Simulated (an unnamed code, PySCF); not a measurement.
What BLYP and CCSD(T) cost for C2HNO

C2HNO (SMILES N#CC=O) has 5 atoms, and is taken here as neutral and with spin multiplicity 1. A run at the CCSD(T)/def2-TZVPP level (138 basis functions) needed 12 s in the unnamed code, on 2 threads of an Arm Neoverse V2.

Neighbour distances: C–O 1.19 Å, C–N 1.15 Å, C–C 1.47 Å, C–H 1.10 Å. Single points, computed with the unnamed code. Each one ran with 2 threads of an Arm Neoverse V2.

Method      Basis                       Energy (hartree)  Correlation energy (hartree)  HOMO–LUMO gap (eV)  Dipole (D)  Wall time  Notes
BLYP-D4     def2-TZVPP (138 functions)  −206.79392        –                             3.36                –           0.80 s
revPBE-D4   def2-TZVPP (138 functions)  −206.77857        –                             3.33                –           0.80 s
B97M-V      def2-TZVPP (138 functions)  −206.79053        –                             4.13                –           3.7 s
r²SCAN-D4   def2-TZVPP (138 functions)  −206.70777        –                             3.81                2.39        2.0 s      also forces
HSE06-D4    def2-TZVPP (138 functions)  −206.57345        –                             5.34                –           1.1 s
PBE0-D4     def2-TZVPP (138 functions)  −206.58347        –                             6.14                –           1.0 s
r²SCAN0-D4  def2-TZVPP (138 functions)  −206.67091        –                             6.48                –           1.9 s
PBE-QIDH    def2-TZVPP (138 functions)  −206.54675        –                             –                   –           1.9 s      4 frozen orbitals
MP2         def2-QZVPP (258 functions)  −206.44470        −0.76381                      –                   –           6.0 s      4 frozen orbitals
RPA@PBE     def2-TZVPP (138 functions)  −206.72068        −1.09102                      –                   –           1.9 s      4 frozen orbitals
CCSD(T)     def2-TZVPP (138 functions)  −206.42545        −0.75307                      –                   –           12 s       4 frozen orbitals

At the same numerical settings on the same kind of machine, PBE-QIDH/def2-TZVPP took about 0.50 times as long as B97M-V/def2-TZVPP, RPA@PBE/def2-TZVPP about 0.53 times and CCSD(T)/def2-TZVPP about 3.2 times. A ratio under one can come from fewer iterations or a quieter host. No ratio to B97M-V/def2-TZVPP is drawn for MP2/def2-QZVPP, since the runs differ in settings.

Neighbour distances: C–O 1.19 Å, C–N 1.15 Å, C–C 1.47 Å, C–H 1.10 Å. NMR calculations, computed with PySCF 2.14.0 (with in-house routines). Settings: pcSseg-2 (158 functions); density fitting. Each one ran with 1 thread of an Arm Neoverse V1.

Method   Mean C shielding (ppm)  Mean H shielding (ppm)  HOMO–LUMO gap (eV)
KT3      46.3                    22.50                   3.59
ωB97X-D  35.5                    22.51                   9.95

The CCSD(T)/def2-TZVPP run was launched with:
    dft run in.yaml --threads 2 --pin off --events-out ev --progress --plain --max-ram 4352MiB

Times are wall-clock times, each measured once on a host shared with other jobs, which makes it rough. The times of the unnamed code are those of a development build of December 2026. Unless noted, its times include a search for a lower state from other starts. The results hold for the settings shown, and need not be converged.
